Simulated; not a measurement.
# The cost of calculations on C5H7BO

C5H7BO (SMILES CC1=CB(O)C=C1) has 14 atoms, and is taken here as neutral and with spin multiplicity 1. A run at the CCSD(T)/def2-SVP level (133 basis functions) took 15 s, on 2 threads of an Intel Xeon 6975P-C (Granite Rapids). Every run below took under a minute.

Neighbour distances include: B–O 1.35 Å, C–C 1.35 to 1.51 Å, B–C 1.58 to 1.59 Å, O–H 0.97 Å. Single points, computed with an electronic-structure code. Each one ran with 2 threads of an Intel Xeon 6975P-C (Granite Rapids).

| Method | Basis | Energy (hartree) | Correlation energy (hartree) | Wall time | Notes |
| --- | --- | --- | --- | --- | --- |
| MP2 | def2-TZVPP (315 functions) | −294.22797 | −1.12982 | 11 s | 7 frozen orbitals |
| CCSD(T) | def2-SVP (133 functions) | −293.78394 | −1.01424 | 15 s | 7 frozen orbitals |

No ratio is drawn from the two times, since the runs differ in settings.

Another geometry was used too. Neighbour distances include: B–O 1.33 Å, C–C 1.33 to 1.49 Å, B–C 1.58 to 1.59 Å, O–H 0.96 Å. Single point, computed with an electronic-structure code. Settings: def2-SVP (133 functions); no search from other starts. r²SCAN-D4 took 2.0 s on 2 threads of an Intel Xeon 6975P-C (Granite Rapids). Result: energy −294.44363 hartree, HOMO–LUMO gap 2.66 eV.

The CCSD(T)/def2-SVP run was launched with `dft run input.yaml --threads 2 --pin off --max-ram 5220MiB --events-out events.jsonl --progress --plain --runs-dir runs`.

Each time is the wall time of a single run on a shared host, where other jobs can slow it. The program was a development build of December 2026, and later builds may differ in speed. Unless noted, its times include a search for a lower state from other starts. Results belong to these settings; their convergence is not shown here.
